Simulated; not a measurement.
# What HF and r²SCAN cost for Si2NH5F

Si2NH5F (SMILES [NH][SiH2][SiH2]F) has 9 atoms, and is taken here as neutral and with spin multiplicity 2. A run at the r²SCAN-D4/def2-SVP level (89 basis functions) finished in 1.4 s, on 2 threads of an Intel Xeon 6975P-C (Granite Rapids). Every run below took under ten seconds.

Neighbour distances include: Si–Si 2.38 Å, Si–F 1.61 Å, Si–N 1.64 Å, Si–H 1.45 to 1.47 Å. Single points, run with an electronic-structure code. Settings: unrestricted. Hardware for each run: 2 threads of an Intel Xeon 6975P-C (Granite Rapids).

| Method | Basis | Energy (hartree) | Wall time | Notes |
| --- | --- | --- | --- | --- |
| r²SCAN-D4 | def2-SVP (89 functions) | −736.13628 | 1.4 s | no search from other starts |
| HF | STO-3G (33 functions) | −725.85485 | 0.20 s |  |

No cost ratio is given, since the runs differ in settings.

The r²SCAN-D4/def2-SVP run was launched with `dft run input.yaml --threads 2 --pin off --max-ram 4350MiB --events-out events.jsonl --progress --plain --runs-dir runs`.

Times are wall-clock times, each measured once on a shared host, where other jobs can slow it. The program was a development build of December 2026, and later builds may differ in speed. Unless noted, its times include a search for a lower state from other starts. The results hold for the settings shown, and need not be converged.
